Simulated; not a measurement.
# Be2PtAs2 at 2 levels of theory: results, times and hardware

The system is a crystal of composition Be2PtAs2. A relaxation of cell and atoms at the r²SCAN+rVV10 level (5 atoms, 10×10×10 k mesh) took 6.0 min, on 2 threads of an Intel Xeon at 2.5 GHz (Skylake/Cascade Lake).

Starting cell: 5 atoms, space group I4/mmm, edges of 6.517 Å, angles of 149.8°, 149.8° and 43.2°, 13.96 Å³ per atom. Relaxation of cell and atoms, computed with an electronic-structure code. Settings: plane waves to 500 eV with PAW; a 10×10×10 k mesh; no spin polarisation. r²SCAN+rVV10 took 6.0 min on 2 threads of an Intel Xeon at 2.5 GHz (Skylake/Cascade Lake). Result: relaxed volume 14.33 Å³/atom, no gap.

Starting cell: 5 atoms, space group I4/mmm, edges of 6.412 Å, angles of 147.9°, 147.9° and 46.1°, 14.87 Å³ per atom. Relaxation of cell and atoms, run with an electronic-structure code. Settings: plane waves to 420 eV with PAW; an 8×8×8 k mesh; no spin polarisation. PBEsol took 2.4 min on 2 threads of an Intel Xeon at 2.5 GHz (Skylake/Cascade Lake). Result: relaxed volume 13.96 Å³/atom, no gap.

The r²SCAN+rVV10 run was launched with `dft run input.yaml --threads 2 --pin off --max-ram 2211MiB --backend cpu --events-out ev --progress --plain --runs-dir out`.

Times are wall-clock times, each measured once on a shared host, where other jobs can slow it. The program was a development build of December 2026, and later builds may differ in speed. Results belong to these settings; their convergence is not shown here.
